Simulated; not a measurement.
# The cost of calculations on C2H6FSi

C2H6FSi (SMILES FCC[SiH2+]) has 10 atoms, and is taken here with a charge of +1 and with spin multiplicity 1. A run at the r²SCAN-D4/def2-SVP level (90 basis functions) took 2.7 s, on 1 thread of an Arm Neoverse V2. Every run below took under ten seconds.

Neighbour distances include: Si–C 1.90 Å, C–F 1.40 Å, C–C 1.54 Å, Si–H 1.46 Å. Single points, run with an electronic-structure code. Each run used 1 thread of an Arm Neoverse V2.

| Method | Basis | Energy (hartree) | Wall time | Notes |
| --- | --- | --- | --- | --- |
| r²SCAN-D4 | def2-SVP (90 functions) | −468.48690 | 2.7 s | no search from other starts |
| HF | STO-3G (30 functions) | −461.74472 | 0.18 s |  |

No cost ratio is given, since the runs differ in settings.

The r²SCAN-D4/def2-SVP run was launched with `dft run input.yaml --threads 1 --pin off --max-ram 2610MiB --events-out events.jsonl --progress --plain --runs-dir runs`.

Times are wall-clock times, each measured once on a shared host, where other jobs can slow it. The program was a development build of December 2026, and later builds may differ in speed. Unless noted, its times include a search for a lower state from other starts. The results hold for the settings shown, and need not be converged.
